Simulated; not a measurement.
# Timings for C2H5BCl2: ωB97 and revPBE0

C2H5BCl2 has 10 atoms, and is taken here with a charge of +1 and with spin multiplicity 2. A run at the revPBE0/def2-TZVP level (197 basis functions) needed 2.9 s, on 4 threads of an AMD EPYC 9R45 (Zen 5). Every run below took under ten seconds.

Neighbour distances include: C–Cl 1.83 Å, B–Cl 1.75 Å, C–C 1.50 Å, B–C 1.56 Å. Single point with forces, computed with an electronic-structure code. Settings: def2-mTZVPP (136 functions); unrestricted. ωB97 took 8.0 s on 4 threads of an AMD EPYC 9R45 (Zen 5). Result: energy −1024.13821 hartree.

Another geometry was used too. Neighbour distances include: C–Cl 1.68 Å, B–Cl 1.61 to 2.24 Å, C–C 1.38 Å, B–C 1.44 Å. The geometry need not be a minimum. Single point, run with an electronic-structure code. Settings: def2-TZVP (197 functions); restricted open-shell. revPBE0 took 2.9 s on 4 threads of an AMD EPYC 9R45 (Zen 5). Result: energy −1023.93590 hartree.

The revPBE0/def2-TZVP run was launched with `dft run in.yaml --threads 4 --pin off --events-out ev --progress --plain --max-ram 10444MiB`.

Each time is the wall time of a single run on a host shared with other jobs, which makes it rough. The times of the program are those of a development build of December 2026. Unless noted, its times include a search for a lower state from other starts. Results belong to these settings; their convergence is not shown here.
